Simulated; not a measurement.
# The cost of calculations on InNH4O

InNH4O (SMILES [NH2][InH][OH]) has 7 atoms, and is taken here as neutral and with spin multiplicity 1. A run at the CCSD(T)/def2-QZVPP level (316 basis functions) needed 6.0 s, on one NVIDIA H100 GPU and 2 threads of an AMD EPYC 7R13 (Zen 3). Every run below took under ten seconds.

Neighbour distances include: In–O 1.99 Å, In–N 2.00 Å, In–H 1.70 Å, O–H 0.96 Å. Single points, computed with an electronic-structure code. Settings: core potential.

| Method | Basis | Energy (hartree) | Correlation energy (hartree) | HOMO–LUMO gap (eV) | Dipole (D) | Wall time | Hardware | Notes |
| --- | --- | --- | --- | --- | --- | --- | --- | --- |
| BLYP-D4 | def2-TZVPP (168 functions) | −322.52425 | – | 4.13 | – | 1.3 s | 2 threads, AMD EPYC 7R13 (Zen 3) |  |
| revPBE-D4 | def2-TZVPP (168 functions) | −322.61013 | – | 4.26 | – | 1.3 s | 2 threads, AMD EPYC 7R13 (Zen 3) |  |
| B97M-V | def2-TZVPP (168 functions) | −322.55931 | – | 4.59 | – | 4.6 s | 2 threads, AMD EPYC 7R13 (Zen 3) |  |
| r²SCAN-D4 | def2-TZVPP (168 functions) | −322.59467 | – | 4.80 | 1.83 | 2.5 s | 2 threads, AMD EPYC 7R13 (Zen 3) | also forces |
| BHLYP-D4 | def2-TZVPP (168 functions) | −322.44143 | – | 8.20 | – | 2.2 s | 2 threads, AMD EPYC 7R13 (Zen 3) |  |
| HSE06-D4 | def2-TZVPP (168 functions) | −322.43810 | – | 5.57 | – | 3.1 s | 2 threads, AMD EPYC 7R13 (Zen 3) |  |
| PBE0-D4 | def2-TZVPP (168 functions) | −322.44609 | – | 6.33 | – | 1.7 s | 2 threads, AMD EPYC 7R13 (Zen 3) |  |
| B2PLYP | def2-TZVPP (168 functions) | −322.28542 | – | – | – | 4.4 s | 2 threads, AMD EPYC 7R13 (Zen 3) | 6 frozen orbitals |
| RPA@PBE | def2-TZVPP (168 functions) | −322.01512 | −1.14384 | – | – | 3.6 s | 2 threads, AMD EPYC 7R13 (Zen 3) | 6 frozen orbitals |
| CCSD(T) | def2-TZVPP (168 functions) | −321.71153 | −0.79121 | – | – | 2.1 s | 1 × NVIDIA H100 + 2 threads, AMD EPYC 7R13 (Zen 3) | 6 frozen orbitals |
| CCSD(T) | def2-QZVPP (316 functions) | −321.92366 | −0.99460 | – | – | 6.0 s | 1 × NVIDIA H100 + 2 threads, AMD EPYC 7R13 (Zen 3) | 6 frozen orbitals |

On like hardware and at like settings, B97M-V/def2-TZVPP took about 3.5 times as long as BLYP-D4/def2-TZVPP, and PBE0-D4/def2-TZVPP about 1.3 times. No ratio to BLYP-D4/def2-TZVPP is drawn for the other higher levels, because of different hardware or settings or possibly different loads on the hosts.

The CCSD(T)/def2-QZVPP run was launched with `dft run in.yaml --threads 2 --pin off --events-out ev --progress --plain --max-ram 22528MiB --backend cuda --devices 0, --max-vram 18GiB`.

Times are wall-clock times, each measured once on a host shared with other jobs, which makes it rough. Other jobs may have used the GPU too. The times of the program are those of a development build of December 2026. Unless noted, its times include a search for a lower state from other starts. The results hold for the settings shown, and need not be converged.
